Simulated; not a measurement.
The cost of calculations on PNH2

PNH2 has 4 atoms, and is taken here as neutral and with spin multiplicity 1. A run at the CCSDTQ/cc-pVDZ level (42 basis functions) finished in 7.0 s, on one NVIDIA H100 GPU and 2 threads of an AMD EPYC 7R13 (Zen 3).

Neighbour distances: P–N 1.57 Å, P–H 1.44 Å, N–H 1.02 Å. Single points, run with an electronic-structure code.

Method    Basis                   Energy (hartree)  Correlation energy (hartree)  Wall time  Hardware                                            Notes
PBE       cc-pVTZ (92 functions)  −397.07621        –                             1.3 s      1 thread, AMD EPYC 7R13 (Zen 3)                     unrestricted
r²SCAN    cc-pVTZ (92 functions)  −397.23975        –                             2.7 s      1 thread, AMD EPYC 7R13 (Zen 3)                     unrestricted
HF        cc-pVTZ (92 functions)  −396.34655        –                             1.8 s      1 thread, AMD EPYC 7R13 (Zen 3)                     unrestricted
B3LYP     cc-pVTZ (92 functions)  −397.32117        –                             1.4 s      1 thread, AMD EPYC 7R13 (Zen 3)                     unrestricted
PBE0      cc-pVTZ (92 functions)  −397.10175        –                             1.5 s      1 thread, AMD EPYC 7R13 (Zen 3)                     unrestricted
ωB97M-V   cc-pVTZ (92 functions)  −397.25720        –                             3.6 s      1 thread, AMD EPYC 7R13 (Zen 3)                     unrestricted
B2PLYP    cc-pVTZ (92 functions)  −397.13591        –                             4.3 s      1 thread, AMD EPYC 7R13 (Zen 3)                     6 frozen orbitals; unrestricted
RPA@PBE   cc-pVTZ (92 functions)  −396.91261        −0.59429                      1.8 s      1 thread, AMD EPYC 7R13 (Zen 3)                     6 frozen orbitals; unrestricted
CCSD(T)   cc-pVTZ (92 functions)  −396.73673        −0.39018                      7.5 s      1 × NVIDIA H100 + 2 threads, AMD EPYC 7R13 (Zen 3)  6 frozen orbitals; unrestricted
CCSDT(Q)  cc-pVTZ (92 functions)  −396.74011        −0.39356                      16 s       1 × NVIDIA H100 + 2 threads, AMD EPYC 7R13 (Zen 3)  6 frozen orbitals; unrestricted
CCSDTQ    cc-pVDZ (42 functions)  −396.62829        −0.32503                      7.0 s      1 × NVIDIA H100 + 2 threads, AMD EPYC 7R13 (Zen 3)  6 frozen orbitals

No ratio to PBE/cc-pVTZ is drawn for the higher levels, because of different hardware or settings or searches for a lower state. ⟨S²⟩ of the unrestricted determinant reaches 0.35, against 0.00 for a pure spin state. CCSDT(Q)/cc-pVTZ lies 3.38 millihartree below CCSD(T)/cc-pVTZ. The T1 diagnostic reaches 0.075, so coupled cluster is less dependable here than usual.

The CCSDTQ/cc-pVDZ run was launched with:
    dft run in.yaml --threads 2 --pin off --events-out ev --progress --plain --max-ram 16896MiB --backend cuda --devices 0, --max-vram 18GiB

Times are wall-clock times, each measured once on a host shared with other jobs, which makes it rough. Other jobs may have used the GPU too. The program was a development build of December 2026, and later builds may differ in speed. Unless noted, its times include a search for a lower state from other starts. The results hold for the settings shown, and need not be converged.
